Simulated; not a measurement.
# The cost of calculations on Li63GaO32

The system is a supercell of composition Li63GaO32 with a charge of −1 per cell. A run at the HSE06 level (96 atoms, 1×1×1 shifted k mesh) needed 22 s, on one NVIDIA GB200 GPU and 8 threads of an Arm Neoverse V2. Every run below took under a minute.

Cell: 96 atoms, edges of 9.160 Å, angles of 90°, 8.01 Å³ per atom. Single point with forces, populations and analysis of states, computed with an electronic-structure code. Settings: plane waves to 420 eV with PAW; a 1×1×1 shifted k mesh; spin-polarised; symmetry off. HSE06 took 22 s on one NVIDIA GB200 GPU and 8 threads of an Arm Neoverse V2. Result: gap 1.69 eV, largest force 0.129 eV/Å, net moment 1.00 μB.

Starting cell: 96 atoms, edges of 9.160 Å, angles of 90°, 8.01 Å³ per atom. Its atoms' positions may differ from those above. Relaxation of the atoms, computed with an electronic-structure code. Further output: populations. Settings: plane waves to 420 eV with PAW; a 1×1×1 shifted k mesh; spin-polarised; symmetry off. PBEsol took 13 s on one NVIDIA GB200 GPU and 8 threads of an Arm Neoverse V2. Result: gap 0.63 eV, net moment 1.00 μB.

The HSE06 run was launched with `dft run in.yaml --threads 8 --pin off --max-ram 118750MiB --runs-dir r --events-out ev --progress --plain --backend cuda --devices 0, --max-vram 170GiB`.

Each time is the wall time of a single run on a host shared with other jobs, which makes it rough. Other jobs may have used the GPU too. The times of the program are those of a development build of December 2026. With spin, its times can include a search for a lower state. Gaps lie between the cell's highest filled and lowest empty level on the k mesh. Some runs may not have reached the lowest state. Results belong to these settings; their convergence is not shown here.
